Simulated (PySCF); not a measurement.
# Timings for C6H7N3: mPW1PW91 and PBE0

C6H7N3 (SMILES C#Cc1c(C)nnn1C) has 16 atoms, and is taken here as neutral and with spin multiplicity 1. A TDDFT calculation at the PBE0/def2-SVPD level (236 basis functions) needed 53 s in PySCF, on 1 thread of an Arm Neoverse V2. Every run below took under a minute.

Neighbour distances: N–N 1.28 to 1.32 Å, C–N 1.34 to 1.43 Å, C–C 1.20 to 1.48 Å, C–H 1.05 to 1.09 Å. TDDFT calculations with polarisability, run with PySCF 2.14.0 (with in-house routines). Settings: def2-SVPD (236 functions); density fitting. Each one ran with 1 thread of an Arm Neoverse V2.
- PBE0 (6 singlets and 2 triplets): 53 s; lowest singlet excitation 5.00 eV, HOMO–LUMO gap 5.96 eV
- mPW1PW91 (3 singlets and 2 triplets; Tamm–Dancoff): 41 s; lowest singlet excitation 5.04 eV, HOMO–LUMO gap 5.96 eV

No cost ratio is given, since the runs differ in settings.

Each time is the wall time of a single run on a host shared with other jobs, which makes it rough. The results hold for the settings shown, and need not be converged.
